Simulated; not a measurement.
# Timings for C3H5ClNa: HF and r²SCAN

C3H5ClNa (SMILES C[C]12[Cl]->[Na]1[CH2]2) has 10 atoms, and is taken here as neutral and with spin multiplicity 2. A run at the r²SCAN-D4/def2-SVP level (100 basis functions) took 7.5 s, on 2 threads of an Intel Xeon at 2.5 GHz (Skylake/Cascade Lake). Every run below took under ten seconds.

Neighbour distances include: Na–Cl 2.65 Å, C–Cl 1.74 Å, Na–C 2.53 to 2.54 Å, C–C 1.38 to 1.48 Å. Single points, run with an electronic-structure code. Settings: unrestricted. Hardware for each run: 2 threads of an Intel Xeon at 2.5 GHz (Skylake/Cascade Lake).
- r²SCAN-D4 (def2-SVP, 100 functions; no search from other starts): 7.5 s; energy −739.35895 hartree
- HF (STO-3G, 38 functions): 0.87 s; energy −729.46471 hartree

No ratio is drawn from the two times, since the runs differ in settings.

The r²SCAN-D4/def2-SVP run was launched with `dft run input.yaml --threads 2 --pin off --max-ram 4350MiB --events-out events.jsonl --progress --plain --runs-dir runs`.

Times are wall-clock times, each measured once on a host shared with other jobs, which makes it rough. The program was a development build of December 2026, and later builds may differ in speed. Unless noted, its times include a search for a lower state from other starts. Results belong to these settings; their convergence is not shown here.
